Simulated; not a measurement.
# How long does CCSD(T) take for CHBrI?

CHBrI has 4 atoms, and is taken here with a charge of +1 and with spin multiplicity 1. A run at the CCSD(T)/def2-TZVPP level (143 basis functions) finished in 27 s, on 2 threads of an Intel Xeon Platinum 8559C (Emerald Rapids). Every run below took under a minute.

Neighbour distances: C–I 1.97 Å, C–Br 1.78 Å, C–H 1.09 Å. Single points, run with an electronic-structure code. Settings: def2-TZVPP (143 functions); core potential. Hardware for each run: 2 threads of an Intel Xeon Platinum 8559C (Emerald Rapids).
- PBE-D4: 1.1 s; energy −2909.79654 hartree
- r²SCAN-D4: 2.6 s; energy −2910.31081 hartree
- B3LYP-D4: 2.0 s; energy −2910.35999 hartree
- PBE0-D4: 1.5 s; energy −2909.90121 hartree, HOMO–LUMO gap 4.05 eV
- ωB97M-V: 5.5 s; energy −2910.04828 hartree
- CCSD(T) (14 frozen orbitals): 27 s; energy −2908.12667 hartree, correlation energy −0.93462 hartree

With matching settings and hardware, r²SCAN-D4 took about 2.4 times as long as PBE-D4, ωB97M-V about 5.0 times and CCSD(T) about 24 times.

The CCSD(T) run was launched with `dft run in.yaml --threads 2 --pin off --events-out ev --progress --plain --max-ram 4352MiB`.

Each time is the wall time of a single run on a host shared with other jobs, which makes it rough. The program was a development build of December 2026, and later builds may differ in speed. Unless noted, its times include a search for a lower state from other starts. The results hold for the settings shown, and need not be converged.
